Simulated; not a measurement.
# What HF and r²SCAN cost for CHAlNNa

CHAlNNa (SMILES [CH][N][Al][Na]) has 5 atoms, and is taken here as neutral and with spin multiplicity 3, which need not be its ground state. A run at the r²SCAN-D4/def2-SVP level (66 basis functions) needed 7.5 s, on 1 thread of an Intel Xeon at 2.5 GHz (Skylake/Cascade Lake). Every run below took under ten seconds.

Neighbour distances: Na–Al 2.80 Å, Al–N 1.77 Å, C–N 1.24 Å, C–H 1.09 Å. Single points, run with an electronic-structure code. Settings: unrestricted. Hardware for each run: 1 thread of an Intel Xeon at 2.5 GHz (Skylake/Cascade Lake).

| Method | Basis | Energy (hartree) | Wall time | Notes |
| --- | --- | --- | --- | --- |
| r²SCAN-D4 | def2-SVP (66 functions) | −497.78977 | 7.5 s | no search from other starts |
| HF | STO-3G (29 functions) | −490.38872 | 0.79 s |  |

No ratio is drawn from the two times, since the runs differ in settings. ⟨S²⟩ of the unrestricted determinant reaches 2.25, against 2.00 for a pure spin state.

The r²SCAN-D4/def2-SVP run was launched with `dft run input.yaml --threads 1 --pin off --max-ram 2610MiB --events-out events.jsonl --progress --plain --runs-dir runs`.

Times are wall-clock times, each measured once on a host shared with other jobs, which makes it rough. The program was a development build of December 2026, and later builds may differ in speed. Unless noted, its times include a search for a lower state from other starts. Results belong to these settings; their convergence is not shown here.
